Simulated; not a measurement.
# The cost of calculations on C2H7Ge2N

C2H7Ge2N (SMILES N#C[CH2][GeH2][GeH3]) has 12 atoms, and is taken here as neutral and with spin multiplicity 1. A run at the CCSD(T)/def2-SVP level (141 basis functions) needed 43 s, on 2 threads of an Intel Xeon at 2.7 GHz. Every run below took under a minute.

Neighbour distances include: Ge–Ge 2.42 Å, Ge–C 1.99 Å, C–N 1.16 Å, C–C 1.45 Å. Single points, run with an electronic-structure code. Hardware for each run: 2 threads of an Intel Xeon at 2.7 GHz.
- MP2 (def2-TZVPP, 287 functions; 21 frozen orbitals): 17 s; energy −4286.07468 hartree, correlation energy −1.03513 hartree
- CCSD(T) (def2-SVP, 141 functions; 21 frozen orbitals): 43 s; energy −4285.31136 hartree, correlation energy −0.95304 hartree

No cost ratio is given, since the runs differ in settings.

Another geometry was used too. Neighbour distances include: Ge–Ge 2.39 Å, Ge–C 2.00 Å, C–N 1.14 Å, C–C 1.43 Å. Single point, computed with an electronic-structure code. Settings: def2-SVP (141 functions); no search from other starts. r²SCAN-D4 took 2.4 s on 2 threads of an Intel Xeon at 2.7 GHz. Result: energy −4288.44753 hartree.

The CCSD(T)/def2-SVP run was launched with `dft run input.yaml --threads 2 --pin off --max-ram 5220MiB --events-out events.jsonl --progress --plain --runs-dir runs`.

Each time is the wall time of a single run on a host shared with other jobs, which makes it rough. The program was a development build of December 2026, and later builds may differ in speed. Unless noted, its times include a search for a lower state from other starts. The results hold for the settings shown, and need not be converged.
